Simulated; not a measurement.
# Ba2CaWN4 at 2 levels of theory: results, times and hardware

The system is a periodic cell of composition Ba2CaWN4. A run at the r²SCAN level (32 atoms, 4×4×4 k mesh) needed 9.1 min, on 1 thread of an Intel Xeon Platinum 8488C (Sapphire Rapids).

Starting cell: 32 atoms, space group Fddd, edges of 10.789, 10.488 and 8.094 Å, angles of 69.6°, 65.7° and 44.7°, 18.27 Å³ per atom. Relaxation of the atoms, run with an electronic-structure code. Further output: populations and field gradients. Settings: plane waves to 420 eV with PAW; a 4×4×4 k mesh; no spin polarisation. PBE took 12 min on 1 thread of an Intel Xeon Platinum 8488C (Sapphire Rapids). Result: gap 1.97 eV.

Cell: 32 atoms, space group Fddd, edges of 10.789, 10.488 and 8.094 Å, angles of 69.6°, 65.7° and 44.7°, 18.27 Å³ per atom. Single point with forces, stress, populations, fields on a grid and field gradients, run with an electronic-structure code. Settings: plane waves to 500 eV with PAW; a 4×4×4 k mesh; no spin polarisation. r²SCAN took 9.1 min on 1 thread of an Intel Xeon Platinum 8488C (Sapphire Rapids). Result: gap 2.31 eV, pressure −0.8 GPa, largest force 0.419 eV/Å.

The r²SCAN run was launched with `dft run input.yaml --threads 1 --pin off --max-ram 3072MiB --backend cpu --events-out ev --progress --plain --runs-dir out`.

Each time is the wall time of a single run on a shared host, where other jobs can slow it. The times of the program are those of a development build of December 2026. Gaps are read on the k mesh, which can miss the band edges. The results hold for the settings shown, and need not be converged.
